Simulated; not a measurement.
# The cost of calculations on VTeSe4

The system is a crystal of composition VTeSe4. A run at the r²SCAN level (6 atoms, 12×12×4 k mesh) took 4.2 min, on 1 thread of an Intel Xeon Gold 6455B (Sapphire Rapids). Every run below took under five minutes.

Cell: 6 atoms, space group P-3m1, edges of 3.719, 3.719 and 12.831 Å, angles of 90°, 90° and 120°, 25.61 Å³ per atom. Single points with forces, stress and populations, run with an electronic-structure code. Settings: a 12×12×4 k mesh; spin-polarised. Each run used 1 thread of an Intel Xeon Gold 6455B (Sapphire Rapids).
- PBE (plane waves to 420 eV with PAW; also bands on a path, DOS, Bader charges and fields on a grid): 2.8 min; no gap, pressure 0.0 GPa, largest force 0.001 eV/Å, net moment 1.14 μB
- r²SCAN (plane waves to 500 eV with PAW): 4.2 min; no gap, pressure −0.7 GPa, largest force 0.148 eV/Å, net moment 1.15 μB

No ratio is drawn from the two times, since the runs differ in settings.

The r²SCAN run was launched with `dft run input.yaml --threads 1 --pin off --max-ram 2560MiB --backend cpu --events-out ev --progress --plain --runs-dir out`.

Each time is the wall time of a single run on a shared host, where other jobs can slow it. The program was a development build of December 2026, and later builds may differ in speed. With spin, its times can include a search for a lower state. Some runs may not have reached the lowest state. The results hold for the settings shown, and need not be converged.
